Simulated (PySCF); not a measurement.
# Timings for ThH8O6: revPBE, CAM-B3LYP and more

ThH8O6 has 15 atoms, and is taken here as neutral and with spin multiplicity 1. A run at the CAM-B3LYP level (211 basis functions) finished in 76 s in PySCF, on 4 threads of an Arm Neoverse V2, building on an earlier run. Every run below took under five minutes.

Neighbour distances: Th–O 1.98 to 2.66 Å, O–H 0.97 Å. Single points with forces, computed with PySCF 2.14.0. Settings: Th Stuttgart RSC 1997 with ECP60, O def2-SVP, H def2-SVP (211 functions); density fitting; started from an earlier run. Hardware for each run: 4 threads of an Arm Neoverse V2.

| Method | Energy (hartree) | HOMO–LUMO gap (eV) | Wall time |
| --- | --- | --- | --- |
| revPBE | −863.58306 | 1.16 | 16 s |
| TPSS | −863.55443 | 1.37 | 28 s |
| CAM-B3LYP | −863.48337 | 5.02 | 76 s |
| ωB97X | −863.53359 | 6.91 | 81 s |

No ratio to revPBE is drawn for TPSS, CAM-B3LYP or ωB97X, because of a start from an earlier run.

The CAM-B3LYP run was launched with `OMP_NUM_THREADS=4 python run.py`.

Times are wall-clock times, each measured once on a host shared with other jobs, which makes it rough. Results belong to these settings; their convergence is not shown here.
